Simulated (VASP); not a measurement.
# GaAl5P6: results and run times by method

The system is an interface cell of composition GaAl5P6. A run at the HSE06 level (12 atoms, 4×4×1 k mesh) took 17 min in VASP, with 1 MPI rank on an Intel Xeon Platinum 8481C (Sapphire Rapids).

Cell: 12 atoms, edges of 3.846, 3.846 and 18.977 Å, angles of 90°, 90° and 120°. Single points with forces and stress, run with VASP 6.6.1. Settings: no spin polarisation.

| Method | Basis | k mesh | Gap (eV) | Largest force (eV/Å) | Wall time | Hardware | Notes |
| --- | --- | --- | --- | --- | --- | --- | --- |
| PBEsol | PAW (Al, Ga_d, P), 400 eV | 6×6×2 | 1.34 | 0.013 | 3.0 min | 1 MPI rank, AMD EPYC (Zen 3) | also fields on a grid |
| r²SCAN | PAW (Al, Ga_d, P), 440 eV | 4×4×1 | 1.78 | 0.074 | 2.9 min | 1 MPI rank, AMD EPYC (Zen 5) |  |
| HSE06 | PAW (Al, Ga_d, P), 400 eV | 4×4×1 | 2.17 | 0.083 | 17 min | 1 MPI rank, Intel Xeon Platinum 8481C (Sapphire Rapids) | PRECFOCK = Fast |

No ratio to PBEsol is drawn for r²SCAN or HSE06, since the runs differ in hardware and settings. The times of r²SCAN and HSE06 include a first step with PBE, which took 35 s and 59 s.

Each step of the HSE06 run was launched with `mpirun -np 1 vasp_std > vasp.out`.

Times are wall-clock times, each measured once on a host shared with other jobs, which makes it rough. Gaps lie between the cell's highest filled and lowest empty level on the k mesh. Results belong to these settings; their convergence is not shown here.
